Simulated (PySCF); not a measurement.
# Ir3 at 4 levels of theory: results, times and hardware

Ir3 has 3 atoms, and is taken here as neutral and with spin multiplicity 4, which need not be its ground state. A run at the B3LYP level (96 basis functions) needed 4.1 s in PySCF, on 2 threads of an Intel Xeon 6975P-C (Granite Rapids), building on an earlier run. Every run below took under a minute.

Neighbour distances: Ir–Ir 2.23 Å. Single points with forces, run with PySCF 2.14.0. Settings: Ir def2-SVP with ECP60 (96 functions); unrestricted; density fitting; started from an earlier run. Each one ran with 2 threads of an Intel Xeon 6975P-C (Granite Rapids).

| Method | Energy (hartree) | Wall time |
| --- | --- | --- |
| BLYP | −312.93526 | 29 s |
| M06-L | −313.08475 | 35 s |
| B3LYP | −312.98265 | 4.1 s |
| TPSSh | −312.81619 | 5.0 s |

No ratio to BLYP is drawn for M06-L, B3LYP or TPSSh, because of a start from an earlier run.

The B3LYP run was launched with `OMP_NUM_THREADS=2 python run.py`.

Times are wall-clock times, each measured once on a shared host, where other jobs can slow it. The results hold for the settings shown, and need not be converged.
